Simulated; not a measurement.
# The cost of calculations on Lu3Y

The system is a crystal of composition Lu3Y. A relaxation of cell and atoms at the r²SCAN level (8 atoms, 6×6×6 k mesh) needed 69 s, on 8 threads of an Arm Neoverse V1. Every run below took under five minutes.

Starting cell: 8 atoms, space group P6_3/mmc, edges of 7.065, 7.065 and 5.708 Å, angles of 90°, 90° and 120°, 30.85 Å³ per atom. Relaxations of cell and atoms, computed with an electronic-structure code. Further output: fields on a grid. Settings: a 6×6×6 k mesh; no spin polarisation.
- PBE (plane waves to 420 eV with PAW): 35 s on 8 threads of an Arm Neoverse V2; relaxed volume 30.01 Å³/atom, no gap
- PBEsol (plane waves to 420 eV with PAW): 25 s on 8 threads of an Intel Xeon 6975P-C (Granite Rapids); relaxed volume 28.44 Å³/atom, no gap
- r²SCAN (plane waves to 500 eV with PAW): 69 s on 8 threads of an Arm Neoverse V1; relaxed volume 30.07 Å³/atom, no gap

No ratio to PBE is drawn for r²SCAN, since the runs differ in hardware and settings.

The r²SCAN run was launched with `dft run input.yaml --threads 8 --pin off --max-ram 14336MiB --backend cpu --events-out ev --progress --plain --runs-dir out`.

Each time is the wall time of a single run on a host shared with other jobs, which makes it rough. The times of the program are those of a development build of December 2026. The results hold for the settings shown, and need not be converged.
